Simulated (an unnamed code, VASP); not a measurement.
# Timings for Sr2SO: PBE, G₀W₀@PBE and more

The system is a crystal of composition Sr2SO. A run at the G₀W₀@PBE level (4 atoms, 4×4×4 k mesh) took 56 min in VASP, with 1 MPI rank on an Intel Xeon.

Cell: 4 atoms, space group R-3m, edges of 6.909 Å, angles of 33.2°, 21.95 Å³ per atom. Single points, computed with VASP 6.6.1. Settings: no spin polarisation.

| Method | Basis | k mesh | Gap (eV) | Pressure (GPa) | Largest force (eV/Å) | Wall time | Hardware | Notes |
| --- | --- | --- | --- | --- | --- | --- | --- | --- |
| PBE | PAW (O, S, Sr_sv), 600 eV | 4×4×4 | 2.39 | 1.2 | 0.101 | 78 s | 1 MPI rank, Intel Xeon | also forces and stress |
| r²SCAN | PAW (O, S, Sr_sv), 660 eV | 4×4×4 | 2.81 | 0.3 | 0.015 | 7.2 min | 1 MPI rank, Intel Xeon | also forces, stress and fields on a grid |
| HSE06 | PAW (O, S, Sr_sv), 520 eV | 4×4×4 | 3.45 | 0.0 | 0.055 | 2.4 h | 1 MPI rank, AMD EPYC (Zen 5) | also forces, stress and fields on a grid |
| G₀W₀@LDA | PAW (O_GW, S_GW, Sr_sv_GW), 500 eV | 2×2×2 | 3.48 | – | – | 7.2 min | 1 MPI rank, AMD EPYC (Zen 3) | 132 bands; screening to 100 eV; PRECFOCK = Fast |
| G₀W₀@PBE | PAW (O_GW, S_GW, Sr_sv_GW), 500 eV | 4×4×4 | 3.85 | – | – | 56 min | 1 MPI rank, Intel Xeon | 278 bands; screening to 120 eV; PRECFOCK = Fast |
| G₀W₀@PBEsol | PAW (O_GW, S_GW, Sr_sv_GW), 500 eV | 2×2×2 | 3.57 | – | – | 3.8 min | 1 MPI rank, Intel Xeon | 46 bands; screening to 200 eV; PRECFOCK = Fast |

No ratio to PBE is drawn for the higher levels, since the runs differ in hardware or settings. The 3.48 eV of G₀W₀@LDA is a quasiparticle gap; its starting point has 2.09 eV. The times of r²SCAN and HSE06 include a first step with PBE, which took 1.7 min and 66 s. Of the 3.8 min for G₀W₀@PBEsol, the GW step itself took 90 s.

The cell is the same as above. Single points, run with the unnamed code. Settings: no spin polarisation.

| Method | Basis | k mesh | Gap (eV) | Pressure (GPa) | Largest force (eV/Å) | Hardware | Notes |
| --- | --- | --- | --- | --- | --- | --- | --- |
| PBE | PAW, 420 eV | 8×8×8 | 2.43 | 0.9 | 0.089 | 2 threads, Arm Neoverse V1 | also forces, stress and bands on a path |
| r²SCAN | PAW, 500 eV | 6×6×6 | 2.84 | 0.0 | 0.001 | 4 threads, Arm Neoverse N1 | also forces, stress and fields on a grid |
| HSE06 | PAW, 420 eV | 4×4×4 | 3.48 | −0.2 | 0.045 | 4 threads, Arm Neoverse N1 | also forces and stress |
| G₀W₀@PBE | PAW, 420 eV | 4×4×4 | 3.94 | – | – | 2 threads, Intel Xeon at 2.5 GHz (Skylake/Cascade Lake) | 606 empty bands; screening to 210 eV; contour deformation |

No ratio to PBE is drawn for r²SCAN, HSE06 or G₀W₀@PBE, since the runs differ in hardware and settings. The 3.94 eV of G₀W₀@PBE is a quasiparticle gap; its starting point has 2.42 eV.

Each step of the G₀W₀@PBE (VASP) run was launched with `mpirun -np 1 vasp_std > vasp.out`.

Times are wall-clock times, each measured once on a host shared with other jobs, which makes it rough. Gaps are read on the k mesh, which can miss the band edges. The 2×2×2 mesh is coarse, and a denser one would cost more. The results hold for the settings shown, and need not be converged.
